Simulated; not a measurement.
# How long does CCSD(T) take for CH3BCuF?

CH3BCuF has 7 atoms, and is taken here as neutral and with spin multiplicity 1. A run at the CCSD(T)/def2-TZVP level (156 basis functions) took 56 s, on 2 threads of an Intel Xeon Platinum 8488C (Sapphire Rapids).

Neighbour distances include: Cu–C 1.93 Å, Cu–B 2.46 Å, B–F 1.35 Å, B–C 1.52 Å. Single points, run with an electronic-structure code. Each run used 2 threads of an Intel Xeon Platinum 8488C (Sapphire Rapids).

| Method | Basis | Energy (hartree) | Correlation energy (hartree) | HOMO–LUMO gap (eV) | Dipole (D) | Wall time | Notes |
| --- | --- | --- | --- | --- | --- | --- | --- |
| PBE0 | def2-TZVPD (189 functions) | −1804.81568 | – | 4.61 | 4.03 | 5.4 s | also forces |
| CCSD(T) | def2-TZVP (156 functions) | −1803.94170 | −1.16566 | – | – | 56 s | 8 frozen orbitals |

No ratio is drawn from the two times, since the runs differ in settings.

Another geometry was used too. Neighbour distances include: Cu–C 1.94 Å, Cu–B 2.53 Å, B–F 1.35 Å, B–C 1.52 Å. Single point, computed with an electronic-structure code. Settings: def2-SVP (88 functions); no search from other starts. r²SCAN-D4 took 1.2 s on 2 threads of an Intel Xeon Platinum 8488C (Sapphire Rapids). Result: energy −1804.70125 hartree, HOMO–LUMO gap 2.83 eV.

The CCSD(T)/def2-TZVP run was launched with `dft run input.yaml --threads 2 --pin off --max-ram 4350MiB --events-out events.jsonl --progress --plain --runs-dir runs`.

Each time is the wall time of a single run on a host shared with other jobs, which makes it rough. The times of the program are those of a development build of December 2026. Unless noted, its times include a search for a lower state from other starts. The results hold for the settings shown, and need not be converged.
